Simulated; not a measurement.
# How long does HSE06 take for Zn32S32O?

The system is a supercell of composition Zn32S32O with a charge of −1 per cell. A run at the HSE06 level (65 atoms, 1×1×1 shifted k mesh) finished in 52 s, on one NVIDIA GB200 GPU and 8 threads of an Arm Neoverse V2.

Cell: 65 atoms, edges of 10.713 Å, angles of 90°, 18.91 Å³ per atom. Single points with forces, populations and analysis of states, run with an electronic-structure code. Settings: a 1×1×1 shifted k mesh; spin-polarised; symmetry off.
- PBE (plane waves to 420 eV with PAW): 11 s on one NVIDIA H100 GPU and 2 threads of an AMD EPYC 7R13 (Zen 3); gap 0.14 eV, largest force 0.170 eV/Å, net moment 1.00 μB
- r²SCAN (plane waves to 500 eV with PAW): 24 s on one NVIDIA H100 GPU and 2 threads of an AMD EPYC 7R13 (Zen 3); gap 0.42 eV, largest force 0.126 eV/Å, net moment 1.00 μB
- HSE06 (plane waves to 420 eV with PAW): 52 s on one NVIDIA GB200 GPU and 8 threads of an Arm Neoverse V2; gap 1.27 eV, largest force 0.448 eV/Å, net moment 1.00 μB

No ratio to PBE is drawn for r²SCAN or HSE06, since the runs differ in hardware or settings. The gap is 1.13 eV wider with HSE06 than with PBE.

The HSE06 run was launched with `dft run in.yaml --threads 8 --pin off --max-ram 118750MiB --runs-dir r --events-out ev --progress --plain --backend cuda --devices 0, --max-vram 170GiB`.

Each time is the wall time of a single run on a host shared with other jobs, which makes it rough. Other jobs may have used the GPU too. The times of the program are those of a development build of December 2026. With spin, its times can include a search for a lower state. Gaps lie between the cell's highest filled and lowest empty level on the k mesh. The results hold for the settings shown, and need not be converged.
